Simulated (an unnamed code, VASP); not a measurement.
# How long does r²SCAN take for OsSb2?

The system is a crystal of composition OsSb2. A relaxation of cell and atoms at the r²SCAN+rVV10 level (3 atoms, 12×12×4 k mesh) took 65 min in VASP, with 1 MPI rank on an Intel Xeon.

Starting cell: 3 atoms, space group P-6m2, edges of 3.284, 3.284 and 8.478 Å, angles of 90°, 90° and 120°, 26.40 Å³ per atom. Relaxation of cell and atoms, computed with VASP 6.6.1. Settings: plane waves to 660 eV with PAW (Os, Sb); a 12×12×4 k mesh; no spin polarisation. r²SCAN+rVV10 took 65 min with 1 MPI rank on an Intel Xeon. Result: relaxed volume 26.04 Å³/atom, gap 0.01 eV.

The time of r²SCAN+rVV10 includes a first relaxation with PBE, which took 11 min.

Starting cell: 3 atoms, space group P-6m2, edges of 3.352, 3.352 and 13.313 Å, angles of 90°, 90° and 120°, 43.17 Å³ per atom. Relaxation of cell and atoms, computed with the unnamed code. Settings: plane waves to 420 eV with PAW; a 12×12×4 k mesh; no spin polarisation; PBE. Result: relaxed volume 43.23 Å³/atom, gap 0.02 eV.

Each step of the r²SCAN+rVV10 run was launched with `mpirun -np 1 vasp_std > vasp.out`.

Each time is the wall time of a single run on a host shared with other jobs, which makes it rough. The unnamed code was a development build of December 2026. Gaps are read on the k mesh, which can miss the band edges. The results hold for the settings shown, and need not be converged.
